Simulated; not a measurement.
CH4MgNO: results and run times by method

CH4MgNO (SMILES N=C[O][MgH2-]) has 8 atoms, and is taken here with a charge of −1 and with spin multiplicity 1. A run at the CCSD(T)/def2-SVPD level (116 basis functions) took 17 s, on 2 threads of an Arm Neoverse V1. Every run below took under a minute.

Neighbour distances include: Mg–O 1.95 Å, C–O 1.29 Å, C–N 1.29 Å, Mg–H 1.78 Å. Single points, run with an electronic-structure code. Hardware for each run: 2 threads of an Arm Neoverse V1.

Method   Basis                        Energy (hartree)  Correlation energy (hartree)  Wall time  Notes
MP2      def2-TZVPPD (217 functions)  −370.06650        −0.83729                      3.9 s      4 frozen orbitals
CCSD(T)  def2-SVPD (116 functions)    −369.59329        −0.62715                      17 s       4 frozen orbitals

No ratio is drawn from the two times, since the runs differ in settings.

The CCSD(T)/def2-SVPD run was launched with:
    dft run input.yaml --threads 2 --pin off --max-ram 4350MiB --events-out events.jsonl --progress --plain --runs-dir runs

Each time is the wall time of a single run on a host shared with other jobs, which makes it rough. The times of the program are those of a development build of December 2026. Unless noted, its times include a search for a lower state from other starts. Results belong to these settings; their convergence is not shown here.
